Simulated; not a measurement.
How long does CCSD(T) take for CH5ClO2Si2?

CH5ClO2Si2 (SMILES [SiH3]O[Si]1(Cl)CO1) has 11 atoms, and is taken here as neutral and with spin multiplicity 1. A run at the CCSD(T)/def2-TZVPP level (289 basis functions) finished in 5.0 min, on 4 threads of an Arm Neoverse V2.

Neighbour distances include: Si–Cl 2.03 Å, Si–O 1.60 to 1.65 Å, Si–C 1.78 Å, C–O 1.52 Å. Single points, computed with an electronic-structure code. Each run used 4 threads of an Arm Neoverse V2.

Method     Basis                       Energy (hartree)  Correlation energy (hartree)  HOMO–LUMO gap (eV)  Dipole (D)  Wall time  Notes
PBE-D4     def2-TZVPP (289 functions)  −1230.29732       –                             5.18                1.88        3.1 s      also forces
r²SCAN-D4  def2-TZVPP (289 functions)  −1230.81896       –                             5.86                1.95        6.0 s      also forces
B3LYP-D4   def2-TZVPP (289 functions)  −1231.06696       –                             7.00                2.06        7.0 s      also forces
PBE0-D4    def2-TZVPP (289 functions)  −1230.39489       –                             7.46                –           4.4 s
ωB97X-V    def2-TZVPP (289 functions)  −1230.77225       –                             11.91               –           10 s
B2PLYP     def2-TZVPP (289 functions)  −1230.49402       –                             –                   –           7.5 s      18 frozen orbitals
MP2        def2-QZVPP (531 functions)  −1229.30941       −1.14146                      –                   –           26 s       18 frozen orbitals
CCSD(T)    def2-TZVPP (289 functions)  −1229.27259       −1.14576                      –                   –           5.0 min    18 frozen orbitals

At the same numerical settings on the same kind of machine, r²SCAN-D4/def2-TZVPP took about 1.9 times as long as PBE-D4/def2-TZVPP, and B3LYP-D4/def2-TZVPP about 2.3 times. No ratio to PBE-D4/def2-TZVPP is drawn for the other higher levels, since the runs differ in settings.

The CCSD(T)/def2-TZVPP run was launched with:
    dft run in.yaml --threads 4 --pin off --events-out ev --progress --plain --max-ram 10444MiB

Times are wall-clock times, each measured once on a shared host, where other jobs can slow it. The times of the program are those of a development build of December 2026. Unless noted, its times include a search for a lower state from other starts. Results belong to these settings; their convergence is not shown here.
